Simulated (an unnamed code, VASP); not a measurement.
What PBEsol and HSE06 cost for YBiO3

The system is a crystal of composition YBiO3. A run at the HSE06 level (5 atoms, 4×4×4 k mesh) took 28 s in the unnamed code, on 4 threads of an Arm Neoverse N1.

Cell: 5 atoms, space group Pm-3m, edges of 4.299 Å, angles of 90°, 15.89 Å³ per atom. Single points with forces and stress, run with the unnamed code. Settings: plane waves to 420 eV with PAW; a 4×4×4 k mesh; no spin polarisation. Each run used 4 threads of an Arm Neoverse N1.

Method  Gap (eV)  Pressure (GPa)  Wall time
PBEsol  0.01      −1.9            1.2 s
HSE06   1.01      −1.8            28 s

On like hardware and at like settings, HSE06 took about 23 times as long as PBEsol. From PBEsol to HSE06 the gap goes from 0.01 to 1.01 eV.

Starting cell: 5 atoms, space group Pm-3m, edges of 4.277 Å, angles of 90°, 15.65 Å³ per atom. Relaxation of cell and atoms, computed with VASP 6.6.1. Settings: plane waves to 660 eV with PAW (Bi_d, O, Y_sv); a 6×6×6 k mesh; no spin polarisation. r²SCAN+rVV10 result: relaxed volume 15.75 Å³/atom, gap 0.29 eV.

r²SCAN+rVV10 includes a first relaxation with PBE.

The HSE06 run was launched with:
    dft run input.yaml --threads 4 --pin off --max-ram 4608MiB --backend cpu --events-out ev --progress --plain --runs-dir out

Each time is the wall time of a single run on a shared host, where other jobs can slow it. The times of the unnamed code are those of a development build of December 2026. Gaps are read on the k mesh, which can miss the band edges. The results hold for the settings shown, and need not be converged.
